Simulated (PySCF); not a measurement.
# The cost of calculations on C6H8F2O

C6H8F2O (SMILES CC1CC(F)(C(=O)F)C1) has 17 atoms, and is taken here as neutral and with spin multiplicity 1. A TDDFT calculation at the PBE0/def2-SVPD level (253 basis functions) needed 63 s in PySCF, on 1 thread of an Arm Neoverse V1.

Neighbour distances: C–F 1.37 to 1.38 Å, C–O 1.18 Å, C–C 1.50 to 1.54 Å, C–H 1.09 Å. TDDFT calculations with polarisability, computed with PySCF 2.14.0 (with in-house routines). Settings: density fitting. Each one ran with 1 thread of an Arm Neoverse V1.

| Method | Basis | Lowest singlet excitation (eV) | HOMO–LUMO gap (eV) | Wall time | Notes |
| --- | --- | --- | --- | --- | --- |
| PBE | pcSseg-0 (97 functions) | 5.46 | 5.23 | 11 s | 6 singlets and 2 triplets; Tamm–Dancoff; continuum solvent, acetonitrile |
| PBE0 | def2-SVPD (253 functions) | 5.84 | 7.92 | 63 s | 6 singlets and 2 triplets; also fields on a grid |

No cost ratio is given, since the runs differ in settings.

Times are wall-clock times, each measured once on a host shared with other jobs, which makes it rough. Results belong to these settings; their convergence is not shown here.
